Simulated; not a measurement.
# BSiNH5Cl: results and run times by method

BSiNH5Cl (SMILES [SiH3]NBCl) has 9 atoms, and is taken here as neutral and with spin multiplicity 1. A geometry optimisation at the ωB97M-V/def2-SVP level (89 basis functions) needed 3.9 min, on 1 thread of an Arm Neoverse N1. Every run below took under five minutes.

Neighbour distances at the start include: B–Cl 1.78 Å, Si–N 1.77 Å, B–N 1.41 Å, Si–H 1.50 Å. Geometry optimisation, run with an electronic-structure code. Settings: def2-SVP (89 functions). ωB97M-V took 3.9 min on 1 thread of an Arm Neoverse N1. Result: energy −832.01648 hartree, dipole 2.04 D.

Neighbour distances include: B–Cl 1.78 Å, Si–N 1.77 Å, B–N 1.41 Å, Si–H 1.50 Å. Single point with forces, computed with an electronic-structure code. Settings: def2-SVP (89 functions). PBE-D4 took 3.9 s on 1 thread of an Arm Neoverse N1. Result: energy −831.61433 hartree, dipole 1.73 D.

The ωB97M-V run was launched with `dft run input.yaml --threads 1 --pin off --max-ram 2560MiB --backend cpu --events-out ev --progress --plain --runs-dir out`.

Each time is the wall time of a single run on a shared host, where other jobs can slow it. The program was a development build of December 2026, and later builds may differ in speed. Unless noted, its times include a search for a lower state from other starts. Results belong to these settings; their convergence is not shown here.
